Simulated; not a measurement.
# Timings for C2H3Si: PBE, CCSD(T) and more

C2H3Si has 6 atoms, and is taken here with a charge of −1 and with spin multiplicity 1. A run at the CCSD(T)/def2-TZVPPD level (173 basis functions) finished in 14 s, on 2 threads of an AMD EPYC 9R14 (Zen 4).

Neighbour distances: Si–C 1.67 to 1.74 Å, C–H 1.09 Å. Single points, run with an electronic-structure code. Settings: def2-TZVPPD (173 functions). Hardware for each run: 2 threads of an AMD EPYC 9R14 (Zen 4).
- PBE-D4: 0.95 s; energy −367.17760 hartree
- r²SCAN-D4: 1.7 s; energy −367.34797 hartree
- B3LYP-D4: 1.4 s; energy −367.45486 hartree
- PBE0-D4: 1.2 s; energy −367.20078 hartree, HOMO–LUMO gap 3.73 eV
- ωB97M-V: 4.0 s; energy −367.35968 hartree
- CCSD(T) (7 frozen orbitals): 14 s; energy −366.80221 hartree, correlation energy −0.52185 hartree

With matching settings and hardware, ωB97M-V took about 2.3 times as long as r²SCAN-D4, and CCSD(T) about 8.2 times.

The CCSD(T) run was launched with `dft run in.yaml --threads 2 --pin off --events-out ev --progress --plain --max-ram 4352MiB`.

Times are wall-clock times, each measured once on a shared host, where other jobs can slow it. The program was a development build of December 2026, and later builds may differ in speed. Unless noted, its times include a search for a lower state from other starts. The results hold for the settings shown, and need not be converged.
